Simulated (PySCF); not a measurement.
# C5H6F2: results and run times by method

C5H6F2 (SMILES FC=C1CC(F)C1) has 13 atoms, and is taken here as neutral and with spin multiplicity 1. An NMR calculation at the B97-2/pcSseg-1 level (149 basis functions) finished in 12 s in PySCF, on 1 thread of an Arm Neoverse V1. Every run below took under a minute.

Neighbour distances: C–F 1.33 to 1.36 Å, C–C 1.33 to 1.54 Å, C–H 1.09 to 1.10 Å. NMR calculations, computed with PySCF 2.14.0 (with in-house routines). Settings: pcSseg-1 (149 functions); density fitting. Hardware for each run: 1 thread of an Arm Neoverse V1.
- B97-D: 19 s; mean C shielding 94.9 ppm, mean H shielding 27.56 ppm, HOMO–LUMO gap 5.13 eV
- PBE: 19 s; mean C shielding 94.1 ppm, mean H shielding 27.35 ppm, HOMO–LUMO gap 5.06 eV
- B97-2: 12 s; mean C shielding 99.6 ppm, mean H shielding 27.56 ppm, HOMO–LUMO gap 6.96 eV
- CAM-B3LYP: 17 s; mean C shielding 95.7 ppm, mean H shielding 27.55 ppm, HOMO–LUMO gap 9.74 eV
- ωB97X-D: 16 s; mean C shielding 99.2 ppm, mean H shielding 27.60 ppm, HOMO–LUMO gap 10.95 eV

With matching settings and hardware, ωB97X-D took about 0.86 times as long as PBE. A ratio under one can come from fewer iterations or a quieter host.

Times are wall-clock times, each measured once on a shared host, where other jobs can slow it. The results hold for the settings shown, and need not be converged.
